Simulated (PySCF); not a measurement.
# How long does r²SCAN take for C5H5EuF2?

C5H5EuF2 has 13 atoms, and is taken here as neutral and with spin multiplicity 1. A run at the r²SCAN level (156 basis functions) needed 13 s in PySCF, on 4 threads of an Arm Neoverse V2, building on an earlier run.

Neighbour distances: Eu–F 2.05 Å, Eu–C 2.71 to 2.73 Å, C–C 1.41 to 1.42 Å, C–H 1.09 Å. Single points with forces, run with PySCF 2.14.0. Settings: Eu lcecp-1-SVP with ECP52, C def2-SVP, H def2-SVP, F def2-SVP (156 functions); density fitting; 6 f electrons in the core, outside the multiplicity; started from an earlier run. Each run used 4 threads of an Arm Neoverse V2.

| Method | Energy (hartree) | HOMO–LUMO gap (eV) | Dipole (D) | Wall time |
| --- | --- | --- | --- | --- |
| BP86 | −428.50400 | 3.47 | 1.71 | 13 s |
| r²SCAN | −428.26619 | 3.90 | 1.73 | 13 s |

No ratio is drawn from the two times, because of a start from an earlier run.

The r²SCAN run was launched with `OMP_NUM_THREADS=4 python run.py`.

Times are wall-clock times, each measured once on a shared host, where other jobs can slow it. Results belong to these settings; their convergence is not shown here.
